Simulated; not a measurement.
What LDA and CCSD(T) cost for CH3BO2Se

CH3BO2Se has 8 atoms, and is taken here as neutral and with spin multiplicity 1. A run at the CCSD(T)/def2-TZVPP level (214 basis functions) needed 1.9 min, on 4 threads of an Intel Xeon Platinum 8488C (Sapphire Rapids).

Neighbour distances include: B–Se 1.85 Å, C–O 1.27 to 1.30 Å, B–C 1.59 Å, O–H 0.97 to 1.03 Å. Single points, run with an electronic-structure code. Hardware for each run: 4 threads of an Intel Xeon Platinum 8488C (Sapphire Rapids).

Method     Basis                       Energy (hartree)  Correlation energy (hartree)  HOMO–LUMO gap (eV)  Dipole (D)  Wall time  Notes
LDA        def2-TZVPP (214 functions)  −2611.75053       –                             1.58                –           1.2 s
BLYP-D4    def2-TZVPP (214 functions)  −2616.86887       –                             1.61                –           2.0 s
B97M-V     def2-TZVPP (214 functions)  −2616.38945       –                             2.04                –           6.5 s
r²SCAN-D4  def2-TZVPP (214 functions)  −2616.74597       –                             1.90                3.83        3.8 s      also forces
HSE06-D4   def2-TZVPP (214 functions)  −2616.33888       –                             2.74                –           3.9 s
PBE0-D4    def2-TZVPP (214 functions)  −2616.34621       –                             3.50                –           2.8 s
ωB97X-V    def2-TZVPP (214 functions)  −2616.56871       –                             7.79                –           7.5 s
PBE-QIDH   def2-TZVPP (214 functions)  −2615.98779       –                             –                   –           6.5 s      13 frozen orbitals
MP2        def2-QZVPP (407 functions)  −2615.37582       −1.36014                      –                   –           26 s       13 frozen orbitals
RPA@PBE    def2-TZVPP (214 functions)  −2615.43550       −1.54539                      –                   –           5.5 s      13 frozen orbitals
CCSD(T)    def2-TZVPP (214 functions)  −2615.02006       −1.06070                      –                   –           1.9 min    13 frozen orbitals

At the same numerical settings on the same kind of machine, PBE-QIDH/def2-TZVPP took about 5.2 times as long as LDA/def2-TZVPP, RPA@PBE/def2-TZVPP about 4.4 times and CCSD(T)/def2-TZVPP about 89 times. No ratio to LDA/def2-TZVPP is drawn for r²SCAN-D4/def2-TZVPP or MP2/def2-QZVPP, since the runs differ in settings.

Times are wall-clock times, each measured once on a host shared with other jobs, which makes it rough. The times of the program are those of a development build of December 2026. Unless noted, its times include a search for a lower state from other starts. Results belong to these settings; their convergence is not shown here.
